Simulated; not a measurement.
# Timings for C4H6N2OS: r²SCAN, CCSD(T) and more

C4H6N2OS (SMILES COc1cncn1S) has 14 atoms, and is taken here as neutral and with spin multiplicity 1. A run at the CCSD(T)/def2-SVP level (146 basis functions) took 69 s, on 2 threads of an Arm Neoverse V2. Every run below took under five minutes.

Neighbour distances include: N–S 1.72 Å, C–O 1.34 to 1.42 Å, C–N 1.30 to 1.39 Å, C–C 1.38 Å. Single points, run with an electronic-structure code. Each one ran with 2 threads of an Arm Neoverse V2.

| Method | Basis | Energy (hartree) | Correlation energy (hartree) | Wall time | Notes |
| --- | --- | --- | --- | --- | --- |
| MP2 | def2-TZVPP (343 functions) | −737.79791 | −1.45289 | 20 s | 12 frozen orbitals |
| CCSD(T) | def2-SVP (146 functions) | −737.08061 | −1.26146 | 69 s | 12 frozen orbitals |

No ratio is drawn from the two times, since the runs differ in settings.

Another geometry was used too. Neighbour distances include: N–S 1.72 Å, C–O 1.36 to 1.41 Å, C–N 1.30 to 1.37 Å, C–C 1.37 Å. Single point, run with an electronic-structure code. Settings: def2-SVP (146 functions); no search from other starts. r²SCAN-D4 took 3.6 s on 2 threads of an Arm Neoverse V2. Result: energy −738.31397 hartree, HOMO–LUMO gap 4.13 eV.

The CCSD(T)/def2-SVP run was launched with `dft run input.yaml --threads 2 --pin off --max-ram 5220MiB --events-out events.jsonl --progress --plain --runs-dir runs`.

Times are wall-clock times, each measured once on a host shared with other jobs, which makes it rough. The times of the program are those of a development build of December 2026. Unless noted, its times include a search for a lower state from other starts. Results belong to these settings; their convergence is not shown here.
